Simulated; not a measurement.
# How long does MP2 take for OsCu4?

OsCu4 has 5 atoms, and is taken here as neutral and with spin multiplicity 3, which need not be its ground state. A run at the MP2/def2-TZVP level (220 basis functions) finished in 2.2 min, on 4 threads of an Arm Neoverse V2, building on an earlier run. Every run below took under five minutes.

Neighbour distances: Os–Cu 2.47 to 2.48 Å, Cu–Cu 2.42 to 2.43 Å. Single points, computed with an electronic-structure code. Settings: def2-TZVP (220 functions); unrestricted; no search from other starts; core potential; started from an earlier run. Each run used 4 threads of an Arm Neoverse V2.

| Method | Energy (hartree) | Correlation energy (hartree) | Wall time | Notes |
| --- | --- | --- | --- | --- |
| BLYP-D4 | −6653.22747 | – | 33 s |  |
| PBE-D4 | −6651.91616 | – | 32 s |  |
| r²SCAN-D4 | −6652.80412 | – | 89 s |  |
| LC-ωPBE | −6651.91285 | – | 54 s |  |
| PBE0-D4 | −6651.80570 | – | 43 s |  |
| PBE-QIDH | −6650.47714 | – | 88 s | 36 frozen orbitals |
| MP2 | −6647.68813 | −2.13164 | 2.2 min | 36 frozen orbitals |

No ratio to PBE-D4 is drawn for the higher levels, because of a start from an earlier run. ⟨S²⟩ of the unrestricted determinant reaches 2.96, against 2.00 for a pure spin state.

The MP2 run was launched with `dft run in.yaml --threads 4 --pin off --events-out ev --progress --plain --max-ram 8704MiB`.

Times are wall-clock times, each measured once on a shared host, where other jobs can slow it. The times of the program are those of a development build of December 2026. The results hold for the settings shown, and need not be converged.
